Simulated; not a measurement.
# Timings for CH2OSi2: HF and r²SCAN

CH2OSi2 (SMILES C#[Si][SiH]=O) has 6 atoms, and is taken here as neutral and with spin multiplicity 1. A run at the r²SCAN-D4/def2-SVP level (74 basis functions) needed 0.86 s, on 1 thread of an Intel Xeon 6975P-C (Granite Rapids).

Neighbour distances include: Si–Si 2.26 Å, Si–O 1.51 Å, Si–C 1.71 Å, Si–H 1.47 Å. Single points, run with an electronic-structure code. Each run used 1 thread of an Intel Xeon 6975P-C (Granite Rapids).
- r²SCAN-D4 (def2-SVP, 74 functions; no search from other starts): 0.86 s; energy −692.97107 hartree
- HF (STO-3G, 30 functions): 0.12 s; energy −683.29804 hartree

No cost ratio is given, since the runs differ in settings.

The r²SCAN-D4/def2-SVP run was launched with `dft run input.yaml --threads 1 --pin off --max-ram 2610MiB --events-out events.jsonl --progress --plain --runs-dir runs`.

Each time is the wall time of a single run on a shared host, where other jobs can slow it. The times of the program are those of a development build of December 2026. Unless noted, its times include a search for a lower state from other starts. The results hold for the settings shown, and need not be converged.
